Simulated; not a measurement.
# Timings for Sn3Si5: PBE, CCSD(T) and more

Sn3Si5 has 8 atoms, and is taken here as neutral and with spin multiplicity 1. A run at the CCSD(T)/def2-SVP level (168 basis functions) needed 60 s, on 4 threads of an Intel Xeon Platinum 8488C (Sapphire Rapids), building on an earlier run.

Neighbour distances: Sn–Sn 2.94 to 3.02 Å, Sn–Si 2.68 to 3.12 Å, Si–Si 2.35 to 2.67 Å. Single points, run with an electronic-structure code. Settings: no search from other starts; core potential; started from an earlier run. Each one ran with 4 threads of an Intel Xeon Platinum 8488C (Sapphire Rapids).
- PBE-D4 (def2-TZVP, 335 functions; also forces): 6.0 s; energy −2089.84276 hartree, HOMO–LUMO gap 0.82 eV, dipole 2.06 D
- B97M-V (def2-TZVP, 335 functions): 20 s; energy −2090.14603 hartree, HOMO–LUMO gap 0.95 eV
- r²SCAN-D4 (def2-TZVP, 335 functions): 11 s; energy −2090.63394 hartree, HOMO–LUMO gap 0.95 eV
- PBE0-D4 (def2-TZVP, 335 functions): 19 s; energy −2089.96184 hartree, HOMO–LUMO gap 2.01 eV
- CCSD(T) (def2-SVP, 168 functions; 37 frozen orbitals): 60 s; energy −2085.08805 hartree, correlation energy −0.88774 hartree

No ratio to PBE-D4/def2-TZVP is drawn for the higher levels, since the runs differ in settings.

The CCSD(T)/def2-SVP run was launched with `dft run in.yaml --threads 4 --pin off --events-out ev --progress --plain --max-ram 4787MiB`.

Each time is the wall time of a single run on a shared host, where other jobs can slow it. The program was a development build of December 2026, and later builds may differ in speed. Results belong to these settings; their convergence is not shown here.
